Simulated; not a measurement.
# Timings for CH5Si2: PBE, CCSD(T) and more

CH5Si2 has 8 atoms, and is taken here with a charge of +1 and with spin multiplicity 1. A run at the CCSD(T)/def2-TZVPP level (185 basis functions) finished in 19 s, on 2 threads of an Intel Xeon Platinum 8488C (Sapphire Rapids). Every run below took under a minute.

Neighbour distances: Si–C 1.74 to 1.75 Å, Si–H 1.47 Å, C–H 1.09 Å, H–H 0.76 Å. No bond of normal length joins CH3Si2 and H2, which come within 2.15 Å. Single points, computed with an electronic-structure code. Settings: def2-TZVPP (185 functions). Hardware for each run: 2 threads of an Intel Xeon Platinum 8488C (Sapphire Rapids).
- PBE-D4: 1.3 s; energy −619.39119 hartree
- r²SCAN-D4: 2.2 s; energy −619.65880 hartree
- B3LYP-D4: 1.7 s; energy −619.80326 hartree
- PBE0-D4: 1.7 s; energy −619.44823 hartree, HOMO–LUMO gap 4.96 eV
- ωB97M-V: 4.8 s; energy −619.67883 hartree
- CCSD(T) (11 frozen orbitals): 19 s; energy −618.75916 hartree, correlation energy −0.44259 hartree

On like hardware and at like settings, r²SCAN-D4 took about 1.7 times as long as PBE-D4, ωB97M-V about 3.7 times and CCSD(T) about 14 times.

The CCSD(T) run was launched with `dft run in.yaml --threads 2 --pin off --events-out ev --progress --plain --max-ram 4352MiB`.

Times are wall-clock times, each measured once on a host shared with other jobs, which makes it rough. The program was a development build of December 2026, and later builds may differ in speed. Unless noted, its times include a search for a lower state from other starts. The results hold for the settings shown, and need not be converged.
